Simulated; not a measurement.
# What PBE and PBE0 cost for Ge5PH12

Ge5PH12 has 18 atoms, and is taken here with a charge of +2 and with spin multiplicity 2. A run at the PBE0-D4/def2-SVP level (238 basis functions) needed 36 s, on 4 threads of an Arm Neoverse V2. Every run below took under a minute.

Neighbour distances: Ge–Ge 2.43 to 2.44 Å, Ge–P 2.37 Å, Ge–H 1.53 to 1.54 Å, P–H 1.42 Å. Single points, run with an electronic-structure code. Settings: def2-SVP (238 functions); unrestricted; no search from other starts. Hardware for each run: 4 threads of an Arm Neoverse V2.

| Method | Energy (hartree) | Wall time | Notes |
| --- | --- | --- | --- |
| PBE-D4 | −10729.77492 | 15 s | started from an earlier run |
| PBE0-D4 | −10730.08652 | 36 s |  |

No ratio is drawn from the two times, since the runs differ in settings.

The PBE0-D4 run was launched with `dft run in.yaml --threads 4 --pin off --events-out ev --progress --plain --max-ram 4787MiB`.

Times are wall-clock times, each measured once on a host shared with other jobs, which makes it rough. The times of the program are those of a development build of December 2026. The results hold for the settings shown, and need not be converged.
